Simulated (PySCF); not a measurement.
# Timings for C3H3O2: B97-2 and PBE0

C3H3O2 (SMILES [O+]#CC=CO) has 8 atoms, and is taken here with a charge of +1 and with spin multiplicity 1. A run at the PBE0-D3(BJ)/pcseg-2 level (192 basis functions) took 5.6 s in PySCF, on 1 thread of an Intel Xeon at 2.6 GHz. Every run below took under ten seconds.

Neighbour distances: C–O 1.13 to 1.29 Å, C–C 1.37 to 1.38 Å, O–H 0.97 Å, C–H 1.10 Å. Single points, computed with PySCF 2.14.0 (with in-house routines). Settings: density fitting. Hardware for each run: 1 thread of an Intel Xeon at 2.6 GHz.

| Method | Basis | Energy (hartree) | HOMO–LUMO gap (eV) | Wall time |
| --- | --- | --- | --- | --- |
| B97-2 | def2-TZVP (173 functions) | −266.27551 | 5.78 | 4.9 s |
| PBE0-D3(BJ) | pcseg-2 (192 functions) | −266.06858 | 6.07 | 5.6 s |

No ratio is drawn from the two times, since the runs differ in settings.

Times are wall-clock times, each measured once on a host shared with other jobs, which makes it rough. The results hold for the settings shown, and need not be converged.
